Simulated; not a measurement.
# Cd16HS16 at 3 levels of theory: results, times and hardware

The system is a supercell of composition Cd16HS16. A run at the HSE06 level (33 atoms, 1×1×1 shifted k mesh) needed 3.8 min, on 8 threads of an Arm Neoverse V2, building on an earlier run. Every run below took under five minutes.

Cell: 33 atoms, edges of 8.328, 8.328 and 13.535 Å, angles of 90°, 90° and 120°, 24.63 Å³ per atom. Single points with forces, run with an electronic-structure code. Settings: a 1×1×1 shifted k mesh; spin-polarised; total moment held. Each run used 8 threads of an Arm Neoverse V2.
- PBE (plane waves to 550 eV with PAW (an earlier set)): 20 s; gap 0.52 eV, largest force 0.035 eV/Å, net moment 1.00 μB
- r²SCAN (plane waves to 500 eV with PAW (an earlier set)): 30 s; gap 0.90 eV, largest force 0.120 eV/Å, net moment 1.00 μB
- HSE06 (plane waves to 420 eV with PAW (an earlier set); started from an earlier run; also populations, field gradients and analysis of states): 3.8 min; largest force 0.312 eV/Å

No ratio to PBE is drawn for r²SCAN or HSE06, since the runs differ in settings. At one k point in this cell, the results of HSE06 may be off.

The HSE06 run was launched with `dft run input.yaml --threads 8 --pin off --max-ram 18841MiB --backend cpu --events-out ev --progress --plain --runs-dir out`.

Each time is the wall time of a single run on a shared host, where other jobs can slow it. The times of the program are those of a development build of December 2026. With spin, its times can include a search for a lower state. Gaps lie between the cell's highest filled and lowest empty level on the k mesh. The 1×1×1 mesh is coarse, and a denser one would cost more. The results hold for the settings shown, and need not be converged.
